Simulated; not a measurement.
What LDA and CCSD(T) cost for C2H6OSn

C2H6OSn (SMILES C[CH2][Sn][OH]) has 10 atoms, and is taken here as neutral and with spin multiplicity 1. A run at the CCSD(T)/def2-QZVPP level (433 basis functions) finished in 21 s, on one NVIDIA H100 GPU and 2 threads of an AMD EPYC 7R13 (Zen 3). Every run below took under a minute.

Neighbour distances include: Sn–O 1.98 Å, Sn–C 2.21 Å, C–C 1.52 Å, O–H 0.96 Å. Single points, computed with an electronic-structure code. Settings: core potential.

Method        Basis                       Energy (hartree)  Correlation energy (hartree)  HOMO–LUMO gap (eV)  Dipole (D)  Wall time  Hardware                                            Notes
LDA           def2-TZVPP (227 functions)  −367.79425        –                             2.38                –           3.4 s      2 threads, AMD EPYC 7R13 (Zen 3)
revPBE-D4     def2-TZVPP (227 functions)  −369.45308        –                             2.50                –           6.0 s      2 threads, AMD EPYC 7R13 (Zen 3)
B97M-V        def2-TZVPP (227 functions)  −369.40677        –                             2.67                –           19 s       2 threads, AMD EPYC 7R13 (Zen 3)
r²SCAN-D4     def2-TZVPP (227 functions)  −369.42440        –                             2.78                2.00        11 s       2 threads, AMD EPYC 7R13 (Zen 3)                    also forces
CAM-B3LYP-D4  def2-TZVPP (227 functions)  −369.34889        –                             6.32                –           9.6 s      2 threads, AMD EPYC 7R13 (Zen 3)
HSE06-D4      def2-TZVPP (227 functions)  −369.25029        –                             3.42                –           10 s       2 threads, AMD EPYC 7R13 (Zen 3)
PBE0-D4       def2-TZVPP (227 functions)  −369.26072        –                             4.18                –           8.5 s      2 threads, AMD EPYC 7R13 (Zen 3)
PBE-QIDH      def2-TZVPP (227 functions)  −369.03519        –                             –                   –           20 s       2 threads, AMD EPYC 7R13 (Zen 3)                    7 frozen orbitals
RPA@PBE       def2-TZVPP (227 functions)  −368.87373        −1.41072                      –                   –           12 s       2 threads, AMD EPYC 7R13 (Zen 3)                    7 frozen orbitals
CCSD(T)       def2-TZVPP (227 functions)  −368.48317        −0.96675                      –                   –           4.8 s      1 × NVIDIA H100 + 2 threads, AMD EPYC 7R13 (Zen 3)  7 frozen orbitals
CCSD(T)       def2-QZVPP (433 functions)  −368.71974        −1.19368                      –                   –           21 s       1 × NVIDIA H100 + 2 threads, AMD EPYC 7R13 (Zen 3)  7 frozen orbitals

No ratio to LDA/def2-TZVPP is drawn for the higher levels, because of different hardware or settings or possibly different loads on the hosts. A busy host probably lengthened several of these runs.

The CCSD(T)/def2-QZVPP run was launched with:
    dft run in.yaml --threads 2 --pin off --events-out ev --progress --plain --max-ram 32768MiB --backend cuda --devices 0, --max-vram 18GiB

Times are wall-clock times, each measured once on a shared host, where other jobs can slow it. Other jobs may have used the GPU too. The times of the program are those of a development build of December 2026. Unless noted, its times include a search for a lower state from other starts. Results belong to these settings; their convergence is not shown here.
